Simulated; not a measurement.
# Timings for Ca2Sn30Te32: PBEsol and HSE06

The system is a supercell of composition Ca2Sn30Te32. A run at the HSE06 level (64 atoms, 1×1×1 shifted k mesh) finished in 1.9 min, on one NVIDIA H100 GPU and 4 threads of an AMD EPYC 7R13 (Zen 3). Every run below took under five minutes.

Cell: 64 atoms, edges of 12.569 Å, angles of 90°, 31.03 Å³ per atom. Single point with forces, populations and analysis of states, run with an electronic-structure code. Settings: plane waves to 420 eV with PAW; a 1×1×1 shifted k mesh; no spin polarisation; symmetry off. HSE06 took 1.9 min on one NVIDIA H100 GPU and 4 threads of an AMD EPYC 7R13 (Zen 3). Result: largest force 0.019 eV/Å.

At one k point in this cell, the results of HSE06 may be off.

Starting cell: 64 atoms, edges of 12.569 Å, angles of 90°, 31.03 Å³ per atom. Its atoms' positions may differ from those above. Relaxation of the atoms, run with an electronic-structure code. Further output: populations and fields on a grid. Settings: plane waves to 420 eV with PAW; a 1×1×1 shifted k mesh; no spin polarisation; symmetry off. PBEsol took 7.5 s on one NVIDIA H100 GPU and 4 threads of an AMD EPYC 7R13 (Zen 3). Result: gap 0.83 eV.

The HSE06 run was launched with `dft run in.yaml --threads 4 --pin off --max-ram 61750MiB --runs-dir r --events-out ev --progress --plain --backend cuda --devices 0, --max-vram 37GiB`.

Each time is the wall time of a single run on a shared host, where other jobs can slow it. Other jobs may have used the GPU too. The times of the program are those of a development build of December 2026. Gaps lie between the cell's highest filled and lowest empty level on the k mesh. The results hold for the settings shown, and need not be converged.
